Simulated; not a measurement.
# Timings for C3H7BO: LDA, CCSD(T) and more

C3H7BO has 12 atoms, and is taken here as neutral and with spin multiplicity 1. A run at the CCSD(T)/def2-TZVPP level (253 basis functions) finished in 2.5 min, on 4 threads of an Arm Neoverse V1.

Neighbour distances include: C–O 1.24 Å, B–O 1.75 Å, C–C 1.47 to 1.52 Å, B–C 1.52 Å. Single points, run with an electronic-structure code. Each one ran with 4 threads of an Arm Neoverse V1.

| Method | Basis | Energy (hartree) | Correlation energy (hartree) | HOMO–LUMO gap (eV) | Dipole (D) | Wall time | Notes |
| --- | --- | --- | --- | --- | --- | --- | --- |
| LDA | def2-TZVPP (253 functions) | −216.70991 | – | 3.97 | – | 1.2 s |  |
| BLYP-D4 | def2-TZVPP (253 functions) | −218.58267 | – | 4.08 | – | 1.9 s |  |
| B97M-V | def2-TZVPP (253 functions) | −218.64445 | – | 4.70 | – | 9.0 s |  |
| r²SCAN-D4 | def2-TZVPP (253 functions) | −218.52562 | – | 4.52 | 3.36 | 4.5 s | also forces |
| HSE06-D4 | def2-TZVPP (253 functions) | −218.38155 | – | 5.77 | – | 2.8 s |  |
| LC-ωPBE | def2-TZVPP (253 functions) | −218.51036 | – | 11.86 | – | 2.5 s |  |
| PBE0-D4 | def2-TZVPP (253 functions) | −218.39462 | – | 6.57 | – | 2.5 s |  |
| B2PLYP | def2-TZVPP (253 functions) | −218.46572 | – | – | – | 5.5 s | 5 frozen orbitals |
| MP2 | def2-QZVPP (495 functions) | −218.18125 | −0.89944 | – | – | 23 s | 5 frozen orbitals |
| RPA@PBE | def2-TZVPP (253 functions) | −218.61210 | −1.39591 | – | – | 5.5 s | 5 frozen orbitals |
| CCSD(T) | def2-TZVPP (253 functions) | −218.19107 | −0.91935 | – | – | 2.5 min | 5 frozen orbitals |

With matching settings and hardware, B2PLYP/def2-TZVPP took about 4.6 times as long as LDA/def2-TZVPP, RPA@PBE/def2-TZVPP about 4.6 times and CCSD(T)/def2-TZVPP about 120 times. No ratio to LDA/def2-TZVPP is drawn for r²SCAN-D4/def2-TZVPP or MP2/def2-QZVPP, since the runs differ in settings.

The CCSD(T)/def2-TZVPP run was launched with `dft run in.yaml --threads 4 --pin off --events-out ev --progress --plain --max-ram 10444MiB`.

Each time is the wall time of a single run on a host shared with other jobs, which makes it rough. The times of the program are those of a development build of December 2026. Unless noted, its times include a search for a lower state from other starts. The results hold for the settings shown, and need not be converged.
